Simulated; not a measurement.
# Timings for ZnAl31HO48: PBE, HSE06 and more

The system is a supercell of composition ZnAl31HO48. A run at the HSE06 level (81 atoms, 1×1×1 k mesh) finished in 44 s, on 8 threads of an Arm Neoverse V2, building on an earlier run. Every run below took under a minute.

Cell: 81 atoms, edges of 10.361 Å, angles of 55.3°, 8.65 Å³ per atom. Single points with forces, computed with an electronic-structure code. Settings: no spin polarisation. Each one ran with 8 threads of an Arm Neoverse V2.

| Method | Basis | k mesh | Gap (eV) | Largest force (eV/Å) | Wall time | Notes |
| --- | --- | --- | --- | --- | --- | --- |
| PBE | PAW (an earlier set), 420 eV | 2×2×2 shifted | 5.52 | 0.041 | 29 s | started from an earlier run; also populations and analysis of states |
| r²SCAN | PAW (an earlier set), 500 eV | 1×1×1 | 6.05 | 0.443 | 7.9 s |  |
| HSE06 | PAW (an earlier set), 420 eV | 1×1×1 | 7.21 | 0.580 | 44 s | started from an earlier run; also populations and analysis of states |

No ratio to PBE is drawn for r²SCAN or HSE06, since the runs differ in settings.

The HSE06 run was launched with `dft run input.yaml --threads 8 --pin off --max-ram 19783MiB --backend cpu --events-out ev --progress --plain --runs-dir out`.

Each time is the wall time of a single run on a host shared with other jobs, which makes it rough. The program was a development build of December 2026, and later builds may differ in speed. Gaps lie between the cell's highest filled and lowest empty level on the k mesh. The 1×1×1 mesh is coarse, and a denser one would cost more. The results hold for the settings shown, and need not be converged.
